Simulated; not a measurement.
# Timings for Si12AsO22: r²SCAN and HSE06

The system is a supercell of composition Si12AsO22 with a charge of −1 per cell. A run at the HSE06 level (35 atoms, 1×1×1 shifted k mesh) took 7.4 s, on one NVIDIA H100 GPU and 4 threads of an AMD EPYC 7R13 (Zen 3). Every run below took under a minute.

Cell: 35 atoms, edges of 9.902, 9.902 and 5.443 Å, angles of 90°, 90° and 120°, 13.20 Å³ per atom. Single points with forces, populations and analysis of states, run with an electronic-structure code. Settings: a 1×1×1 shifted k mesh; no spin polarisation; symmetry off.
- r²SCAN (plane waves to 500 eV with PAW): 14 s on 4 threads of an AMD EPYC 7R13 (Zen 3); gap 3.80 eV, largest force 0.355 eV/Å
- HSE06 (plane waves to 420 eV with PAW): 7.4 s on one NVIDIA H100 GPU and 4 threads of an AMD EPYC 7R13 (Zen 3); gap 4.49 eV, largest force 0.389 eV/Å

No cost ratio is given, since the runs differ in hardware and settings. At one k point in this cell, the results of HSE06 may be off.

The HSE06 run was launched with `dft run in.yaml --threads 4 --pin off --max-ram 42750MiB --runs-dir r --events-out ev --progress --plain --backend cuda --devices 0, --max-vram 37GiB`.

Each time is the wall time of a single run on a host shared with other jobs, which makes it rough. Other jobs may have used the GPU too. The times of the program are those of a development build of December 2026. Gaps lie between the cell's highest filled and lowest empty level on the k mesh. The 1×1×1 mesh is coarse, and a denser one would cost more. The results hold for the settings shown, and need not be converged.
